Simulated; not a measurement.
C6H3FO2S at 2 levels of theory: results, times and hardware

C6H3FO2S (SMILES O=C1C=C(F)C(=O)C(S)=C1) has 13 atoms, and is taken here as neutral and with spin multiplicity 3, which need not be its ground state. A run at the PBE0/def2-SVPD level (240 basis functions) finished in 2.0 min, on 2 threads of an Intel Xeon at 2.5 GHz (Skylake/Cascade Lake). Every run below took under five minutes.

Neighbour distances include: C–S 1.74 Å, C–F 1.31 Å, C–O 1.21 to 1.22 Å, C–C 1.34 to 1.50 Å. Single point, computed with an electronic-structure code. Settings: def2-SVPD (240 functions); unrestricted. PBE0 took 2.0 min on 2 threads of an Intel Xeon at 2.5 GHz (Skylake/Cascade Lake). Result: energy −877.71062 hartree.

Another geometry was used too. Neighbour distances include: C–S 1.74 Å, C–F 1.34 Å, C–O 1.21 to 1.22 Å, C–C 1.33 to 1.49 Å. Single point, run with an electronic-structure code. Settings: def2-SVP (159 functions); unrestricted; no search from other starts. r²SCAN-D4 took 20 s on 2 threads of an Intel Xeon at 2.5 GHz (Skylake/Cascade Lake). Result: energy −878.07522 hartree.

The PBE0/def2-SVPD run was launched with:
    dft run input.yaml --threads 2 --pin off --max-ram 5220MiB --events-out events.jsonl --progress --plain --runs-dir runs

Times are wall-clock times, each measured once on a host shared with other jobs, which makes it rough. The times of the program are those of a development build of December 2026. Unless noted, its times include a search for a lower state from other starts. The results hold for the settings shown, and need not be converged.
